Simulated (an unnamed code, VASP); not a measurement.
# Timings for LuGaN2: PBE, HSE06 and more

The system is a crystal of composition LuGaN2. A run at the HSE06 level (4 atoms, 4×4×4 k mesh) took 17 s in the unnamed code, on 4 threads of an Arm Neoverse V1.

Cell: 4 atoms, space group P4/mmm, edges of 3.217, 3.217 and 4.555 Å, angles of 90°, 11.78 Å³ per atom. Single points, computed with the unnamed code. Settings: no spin polarisation. Hardware for each run: 4 threads of an Arm Neoverse V1.

| Method | Basis | k mesh | Gap (eV) | Pressure (GPa) | Wall time | Notes |
| --- | --- | --- | --- | --- | --- | --- |
| PBE | PAW, 420 eV | 6×6×4 | none | 5.1 | 0.97 s | also forces and stress |
| r²SCAN | PAW, 500 eV | 6×6×4 | none | – | 8.2 s | also bands on a path, fields on a grid and Wannier functions |
| HSE06 | PAW, 420 eV | 4×4×4 | none | 1.1 | 17 s | also forces, stress and fields on a grid |

No ratio to PBE is drawn for r²SCAN or HSE06, since the runs differ in settings.

Starting cell: 4 atoms, space group P4/mmm, edges of 3.244, 3.244 and 4.611 Å, angles of 90°, 12.13 Å³ per atom. Relaxation of cell and atoms, computed with VASP 6.6.1. Settings: plane waves to 660 eV with PAW (Ga_d, Lu, N); an 8×8×6 k mesh; no spin polarisation; r²SCAN. Result: relaxed volume 11.87 Å³/atom, no gap.

The HSE06 run was launched with `dft run input.yaml --threads 4 --pin off --max-ram 3686MiB --backend cpu --events-out ev --progress --plain --runs-dir out`.

Each time is the wall time of a single run on a host shared with other jobs, which makes it rough. The times of the unnamed code are those of a development build of December 2026. The 4×4×4 mesh is coarse, and a denser one would cost more. Results belong to these settings; their convergence is not shown here.
